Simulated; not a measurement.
# What r²SCAN and CCSD(T) cost for AlSiH2O2

AlSiH2O2 has 6 atoms, and is taken here as neutral and with spin multiplicity 2. A run at the CCSD(T)/def2-SVP level (74 basis functions) finished in 13 s, on 1 thread of an AMD EPYC (Zen 3).

Neighbour distances: Al–Si 2.42 Å, Si–O 1.69 Å, Al–O 1.76 Å, Si–H 1.49 Å. Single points, run with an electronic-structure code. Settings: unrestricted. Each one ran with 1 thread of an AMD EPYC (Zen 3).

| Method | Basis | Energy (hartree) | Correlation energy (hartree) | Dipole (D) | Wall time | Notes |
| --- | --- | --- | --- | --- | --- | --- |
| PBE0 | def2-TZVPD (184 functions) | −683.38330 | – | 1.82 | 35 s | also forces |
| MP2 | def2-TZVPP (174 functions) | −682.60815 | −0.63904 | – | 27 s | 12 frozen orbitals |
| CCSD(T) | def2-SVP (74 functions) | −682.10687 | −0.53361 | – | 13 s | 12 frozen orbitals |

No ratio to PBE0/def2-TZVPD is drawn for MP2/def2-TZVPP or CCSD(T)/def2-SVP, since the runs differ in settings.

Another geometry was used too. Neighbour distances: Al–Si 2.44 Å, Si–O 1.68 Å, Al–O 1.75 Å, Si–H 1.45 Å. Single point, computed with an electronic-structure code. Settings: def2-SVP (74 functions); unrestricted; no search from other starts. r²SCAN-D4 took 9.0 s on 1 thread of an AMD EPYC (Zen 3). Result: energy −683.26767 hartree.

The CCSD(T)/def2-SVP run was launched with `dft run input.yaml --threads 1 --pin off --max-ram 2610MiB --events-out events.jsonl --progress --plain --runs-dir runs`.

Each time is the wall time of a single run on a host shared with other jobs, which makes it rough. The times of the program are those of a development build of December 2026. Unless noted, its times include a search for a lower state from other starts. The results hold for the settings shown, and need not be converged.
